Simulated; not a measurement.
# The cost of calculations on Ge4H11OF

Ge4H11OF has 17 atoms, and is taken here as neutral and with spin multiplicity 1. A run at the CCSD(T)/def2-TZVPP level (408 basis functions) needed 62 s, on one NVIDIA H100 GPU and 4 threads of an AMD EPYC 7R13 (Zen 3). Every run below took under five minutes.

Neighbour distances: Ge–Ge 2.43 to 2.44 Å, Ge–F 1.79 Å, Ge–H 1.53 to 1.55 Å, O–H 0.96 to 0.97 Å. No bond of normal length joins Ge4H9F and H2O, which come within 1.88 Å. The geometry need not be a minimum. Single points, computed with an electronic-structure code.

| Method | Basis | Energy (hartree) | Correlation energy (hartree) | HOMO–LUMO gap (eV) | Wall time | Hardware | Notes |
| --- | --- | --- | --- | --- | --- | --- | --- |
| BLYP-D4 | def2-TZVPP (408 functions) | −8490.04494 | – | – | 2.4 s | 1 × NVIDIA H100 + 4 threads, AMD EPYC 7R13 (Zen 3) |  |
| PBE-D4 | def2-TZVPP (408 functions) | −8488.39676 | – | – | 2.2 s | 1 × NVIDIA H100 + 4 threads, AMD EPYC 7R13 (Zen 3) |  |
| B97M-V | def2-TZVPP (408 functions) | −8488.23328 | – | – | 4.3 s | 1 × NVIDIA H100 + 4 threads, AMD EPYC 7R13 (Zen 3) |  |
| r²SCAN-D4 | def2-TZVPP (408 functions) | −8489.72840 | – | – | 2.2 s | 1 × NVIDIA H100 + 4 threads, AMD EPYC 7R13 (Zen 3) |  |
| HF | STO-3G (93 functions) | −8385.38569 | – | – | 0.75 s | 4 threads, AMD EPYC 7R13 (Zen 3) |  |
| B3LYP-D4 | def2-TZVPP (408 functions) | −8490.06273 | – | – | 2.8 s | 1 × NVIDIA H100 + 4 threads, AMD EPYC 7R13 (Zen 3) |  |
| PBE0-D4 | def2-TZVPP (408 functions) | −8488.62199 | – | 6.74 | 4.2 s | 1 × NVIDIA H100 + 4 threads, AMD EPYC 7R13 (Zen 3) |  |
| ωB97M-V | def2-TZVPP (408 functions) | −8489.29132 | – | – | 2.8 s | 1 × NVIDIA H100 + 4 threads, AMD EPYC 7R13 (Zen 3) |  |
| B2PLYP | def2-TZVPP (408 functions) | −8488.25099 | – | – | 4.4 s | 1 × NVIDIA H100 + 4 threads, AMD EPYC 7R13 (Zen 3) | 38 frozen orbitals |
| MP2 | def2-QZVPP (800 functions) | −8485.15276 | −2.66547 | – | 13 s | 1 × NVIDIA H100 + 4 threads, AMD EPYC 7R13 (Zen 3) | 38 frozen orbitals |
| RPA@PBE | def2-TZVPP (408 functions) | −8484.64861 | −2.47894 | – | 4.7 s | 1 × NVIDIA H100 + 4 threads, AMD EPYC 7R13 (Zen 3) | 38 frozen orbitals |
| CCSD(T) | def2-TZVPP (408 functions) | −8483.97209 | −1.66146 | – | 62 s | 1 × NVIDIA H100 + 4 threads, AMD EPYC 7R13 (Zen 3) | 38 frozen orbitals |

No ratio to PBE-D4/def2-TZVPP is drawn for the higher levels, because of different settings or a GPU on a shared host.

The CCSD(T)/def2-TZVPP run was launched with `dft run in.yaml --threads 4 --pin off --events-out ev --progress --plain --max-ram 63488MiB --backend cuda --devices 0, --max-vram 37GiB`.

Each time is the wall time of a single run on a host shared with other jobs, which makes it rough. Other jobs may have used the GPU too. The times of the program are those of a development build of December 2026. Unless noted, its times include a search for a lower state from other starts. Results belong to these settings; their convergence is not shown here.
